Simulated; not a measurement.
# How long does CCSDT(Q) take for GeAsH5?

GeAsH5 has 7 atoms, and is taken here as neutral and with spin multiplicity 3, which need not be its ground state. A run at the CCSDT(Q)/cc-pVDZ level (79 basis functions) needed 14 s, on one NVIDIA H100 GPU and 2 threads of an AMD EPYC 7R13 (Zen 3). Every run below took under a minute.

Neighbour distances: Ge–As 2.41 Å, As–H 1.67 to 1.68 Å, Ge–H 1.53 to 1.54 Å. Single points, computed with an electronic-structure code. Settings: cc-pVDZ (79 functions); unrestricted.

| Method | Energy (hartree) | Correlation energy (hartree) | Dipole (D) | Wall time | Hardware | Notes |
| --- | --- | --- | --- | --- | --- | --- |
| LDA | −4309.18974 | – | – | 1.4 s | 1 thread, AMD EPYC 7R13 (Zen 3) |  |
| PBE | −4315.03526 | – | – | 2.7 s | 1 thread, AMD EPYC 7R13 (Zen 3) |  |
| r²SCAN | −4315.67946 | – | 0.63 | 6.5 s | 1 thread, AMD EPYC 7R13 (Zen 3) | also forces |
| HF | −4312.30702 | – | – | 2.6 s | 1 thread, AMD EPYC 7R13 (Zen 3) |  |
| B3LYP | −4315.79213 | – | – | 4.5 s | 1 thread, AMD EPYC 7R13 (Zen 3) |  |
| PBE0 | −4315.16295 | – | 0.60 | 6.0 s | 1 thread, AMD EPYC 7R13 (Zen 3) | also forces |
| ωB97M-V | −4315.42846 | – | 0.58 | 19 s | 1 thread, AMD EPYC 7R13 (Zen 3) | also forces |
| B2PLYP | −4314.84221 | – | – | 5.5 s | 1 thread, AMD EPYC 7R13 (Zen 3) | 28 frozen orbitals |
| RPA@PBE | −4312.68503 | −0.42114 | – | 3.8 s | 1 thread, AMD EPYC 7R13 (Zen 3) | 28 frozen orbitals |
| CCSD(T) | −4312.55989 | −0.25288 | – | 17 s | 1 thread, AMD EPYC 7R13 (Zen 3) | 28 frozen orbitals; also forces |
| CCSDT(Q) | −4312.56153 | −0.25451 | – | 14 s | 1 × NVIDIA H100 + 2 threads, AMD EPYC 7R13 (Zen 3) | 28 frozen orbitals |

No ratio to PBE is drawn for the higher levels, because of different hardware or settings or searches for a lower state. CCSDT(Q) lies 1.64 millihartree below CCSD(T). A busy host probably lengthened the run of CCSDT(Q).

The CCSDT(Q) run was launched with `dft run in.yaml --threads 2 --pin off --events-out ev --progress --plain --max-ram 24576MiB --backend cuda --devices 0, --max-vram 18GiB`.

Each time is the wall time of a single run on a host shared with other jobs, which makes it rough. Other jobs may have used the GPU too. The times of the program are those of a development build of December 2026. Unless noted, its times include a search for a lower state from other starts. Results belong to these settings; their convergence is not shown here.
